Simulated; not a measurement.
# What r²SCAN and CCSD(T) cost for C2InTe

C2InTe (SMILES [In][C]#C[Te-]) has 4 atoms, and is taken here with a charge of −1 and with spin multiplicity 1. A run at the CCSD(T)/def2-SVPD level (107 basis functions) took 40 s, on 1 thread of an AMD EPYC (Zen 3). Every run below took under a minute.

Neighbour distances: C–Te 2.03 Å, In–C 2.13 Å, C–C 1.25 Å. Single points, run with an electronic-structure code. Settings: core potential. Each run used 1 thread of an AMD EPYC (Zen 3).
- PBE0 (def2-TZVPD, 189 functions; also forces): 33 s; energy −534.33444 hartree, HOMO–LUMO gap 2.72 eV
- MP2 (def2-TZVPPD, 189 functions; 10 frozen orbitals): 39 s; energy −533.01926 hartree, correlation energy −1.03873 hartree
- CCSD(T) (def2-SVPD, 107 functions; 10 frozen orbitals): 40 s; energy −532.38542 hartree, correlation energy −0.50552 hartree

No ratio to PBE0/def2-TZVPD is drawn for MP2/def2-TZVPPD or CCSD(T)/def2-SVPD, since the runs differ in settings.

Another geometry was used too. Neighbour distances: C–Te 1.98 Å, In–C 2.09 Å, C–C 1.24 Å. Single point, run with an electronic-structure code. Settings: def2-SVPD (107 functions); no search from other starts; core potential. r²SCAN-D4 took 6.0 s on 1 thread of an AMD EPYC (Zen 3). Result: energy −534.45126 hartree.

The CCSD(T)/def2-SVPD run was launched with `dft run input.yaml --threads 1 --pin off --max-ram 2610MiB --events-out events.jsonl --progress --plain --runs-dir runs`.

Each time is the wall time of a single run on a host shared with other jobs, which makes it rough. The program was a development build of December 2026, and later builds may differ in speed. Unless noted, its times include a search for a lower state from other starts. Results belong to these settings; their convergence is not shown here.
